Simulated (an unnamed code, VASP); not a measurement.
# The cost of calculations on PdHg3O4

The system is a crystal of composition PdHg3O4. A relaxation of cell and atoms at the r²SCAN+rVV10 level (8 atoms, 4×4×4 k mesh) took 64 min in VASP, with 1 MPI rank on an AMD EPYC (Zen 5).

Starting cell: 8 atoms, space group P-43m, edges of 5.587 Å, angles of 90°, 21.80 Å³ per atom. Relaxation of cell and atoms, run with VASP 6.6.1. Settings: plane waves to 660 eV with PAW (Hg, O, Pd); a 4×4×4 k mesh; no spin polarisation. r²SCAN+rVV10 took 64 min with 1 MPI rank on an AMD EPYC (Zen 5). Result: relaxed volume 21.77 Å³/atom, no gap.

The time of r²SCAN+rVV10 includes a first relaxation with PBE, which took 21 min.

Starting cell: 8 atoms, space group P-43m, edges of 5.265 Å, angles of 90°, 18.25 Å³ per atom. Relaxation of cell and atoms, computed with the unnamed code. Settings: plane waves to 420 eV with PAW; a 4×4×4 k mesh; no spin polarisation; PBEsol. Result: relaxed volume 21.80 Å³/atom, no gap.

Each step of the r²SCAN+rVV10 run was launched with `mpirun -np 1 vasp_std > vasp.out`.

Times are wall-clock times, each measured once on a host shared with other jobs, which makes it rough. The unnamed code was a development build of December 2026. Results belong to these settings; their convergence is not shown here.
